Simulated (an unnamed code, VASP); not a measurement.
TlGeCl3: results and run times by method

The system is a crystal of composition TlGeCl3. A relaxation of cell and atoms at the r²SCAN+rVV10 level (10 atoms, 6×6×4 k mesh) finished in 66 s in the unnamed code, on 4 threads of an Arm Neoverse V1.

Starting cell: 10 atoms, space group P6_3/mmc, edges of 6.992, 6.992 and 6.429 Å, angles of 90°, 90° and 120°, 27.22 Å³ per atom. Relaxation of cell and atoms, run with the unnamed code. Settings: plane waves to 500 eV with PAW; a 6×6×4 k mesh; no spin polarisation. r²SCAN+rVV10 took 66 s on 4 threads of an Arm Neoverse V1. Result: relaxed volume 27.34 Å³/atom, gap 2.51 eV.

The cell is the same as at the start above. Single point with forces and stress, run with VASP 6.6.1. Settings: plane waves to 500 eV with PAW (Cl, Ge_d, Tl_d); a 6×6×6 k mesh; no spin polarisation; PBEsol. Result: gap 2.10 eV, pressure −0.1 GPa, largest force 0.005 eV/Å.

The r²SCAN+rVV10 run was launched with:
    dft run input.yaml --threads 4 --pin off --max-ram 4608MiB --backend cpu --events-out ev --progress --plain --runs-dir out

Each time is the wall time of a single run on a host shared with other jobs, which makes it rough. The unnamed code was a development build of December 2026, and later builds may differ in speed. Gaps are read on the k mesh, which can miss the band edges. Results belong to these settings; their convergence is not shown here.
